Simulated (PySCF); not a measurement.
The cost of calculations on C7H9P

C7H9P (SMILES C=Cc1[pH]ccc1C) has 17 atoms, and is taken here as neutral and with spin multiplicity 1. An NMR calculation at the PBE0/pcSseg-1 level (188 basis functions) finished in 31 s in PySCF, on 1 thread of an Arm Neoverse V1. Every run below took under a minute.

Neighbour distances: C–P 1.80 to 1.82 Å, C–C 1.33 to 1.49 Å, P–H 1.40 Å, C–H 1.08 to 1.09 Å. NMR calculations, computed with PySCF 2.14.0 (with in-house routines). Settings: density fitting. Each one ran with 1 thread of an Arm Neoverse V1.

Method  Basis                     Mean C shielding (ppm)  Mean H shielding (ppm)  HOMO–LUMO gap (eV)  Wall time  Notes
KT2     6-31G* (134 functions)    89.8                    27.79                   2.92                29 s
KT3     pcseg-1 (161 functions)   78.8                    27.15                   2.92                36 s       also field gradients and a triplet excitation
PBE0    pcSseg-1 (188 functions)  62.7                    26.81                   4.62                31 s       also field gradients and a triplet excitation

No ratio to KT2/6-31G* is drawn for PBE0/pcSseg-1, since the runs differ in settings.

Times are wall-clock times, each measured once on a shared host, where other jobs can slow it. Results belong to these settings; their convergence is not shown here.
